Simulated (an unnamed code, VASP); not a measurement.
# Li30Zr2Cl32 at 2 levels of theory: results, times and hardware

The system is a supercell of composition Li30Zr2Cl32. A run at the r²SCAN level (64 atoms, 1×1×1 shifted k mesh) took 30 s in the unnamed code, on one NVIDIA GB300 GPU and 8 threads of an Arm Neoverse V2.

Cell: 64 atoms, edges of 10.133 Å, angles of 90°, 16.26 Å³ per atom. Single point with forces, populations and analysis of states, computed with the unnamed code. Settings: plane waves to 500 eV with PAW; a 1×1×1 shifted k mesh; spin-polarised; symmetry off. r²SCAN took 30 s on one NVIDIA GB300 GPU and 8 threads of an Arm Neoverse V2. Result: gap 1.98 eV, largest force 0.172 eV/Å.

Cell: 64 atoms, edges of 10.133 Å, angles of 90°, 16.26 Å³ per atom. Its atoms' positions may differ from those above. Single point with forces, stress and fields on a grid, run with VASP 6.6.1. Settings: plane waves to 650 eV with PAW (Cl, Li_sv, Zr_sv); a 1×1×1 shifted k mesh; no spin polarisation; symmetry off. PBEsol with 1 MPI rank on an Intel Xeon Platinum 8375C (Ice Lake). Result: gap 0.03 eV, pressure 0.5 GPa, largest force 0.107 eV/Å.

The r²SCAN run was launched with `dft run in.yaml --threads 8 --pin off --max-ram 118750MiB --runs-dir r --events-out ev --progress --plain --backend cuda --devices 0,`.

Each time is the wall time of a single run on a shared host, where other jobs can slow it. Other jobs may have used the GPU too. The times of the unnamed code are those of a development build of December 2026. With spin, its times can include a search for a lower state. Gaps lie between the cell's highest filled and lowest empty level on the k mesh. Some runs may not have reached the lowest state. Results belong to these settings; their convergence is not shown here.
